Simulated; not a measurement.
# Timings for Si3H4Cl2: r²SCAN, CCSD(T) and more

Si3H4Cl2 (SMILES Cl[Si][SiH2][SiH2]Cl) has 9 atoms, and is taken here as neutral and with spin multiplicity 1. A run at the CCSD(T)/def2-SVP level (110 basis functions) needed 4.2 s, on 2 threads of an Intel Xeon 6975P-C (Granite Rapids). Every run below took under ten seconds.

Neighbour distances: Si–Cl 2.14 to 2.16 Å, Si–Si 2.33 to 2.45 Å, Si–H 1.49 to 1.50 Å. Single points, computed with an electronic-structure code. Hardware for each run: 2 threads of an Intel Xeon 6975P-C (Granite Rapids).
- MP2 (def2-TZVPP, 266 functions; 25 frozen orbitals): 6.3 s; energy −1788.95111 hartree, correlation energy −0.72559 hartree
- CCSD(T) (def2-SVP, 110 functions; 25 frozen orbitals): 4.2 s; energy −1788.23298 hartree, correlation energy −0.62950 hartree

No cost ratio is given, since the runs differ in settings.

Another geometry was used too. Neighbour distances: Si–Cl 2.05 to 2.08 Å, Si–Si 2.32 to 2.33 Å, Si–H 1.46 to 1.48 Å. Single point, run with an electronic-structure code. Settings: def2-SVP (110 functions); no search from other starts. r²SCAN-D4 took 1.2 s on 2 threads of an Intel Xeon 6975P-C (Granite Rapids). Result: energy −1790.61841 hartree, HOMO–LUMO gap 1.61 eV.

The CCSD(T)/def2-SVP run was launched with `dft run input.yaml --threads 2 --pin off --max-ram 4350MiB --events-out events.jsonl --progress --plain --runs-dir runs`.

Times are wall-clock times, each measured once on a host shared with other jobs, which makes it rough. The times of the program are those of a development build of December 2026. Unless noted, its times include a search for a lower state from other starts. The results hold for the settings shown, and need not be converged.
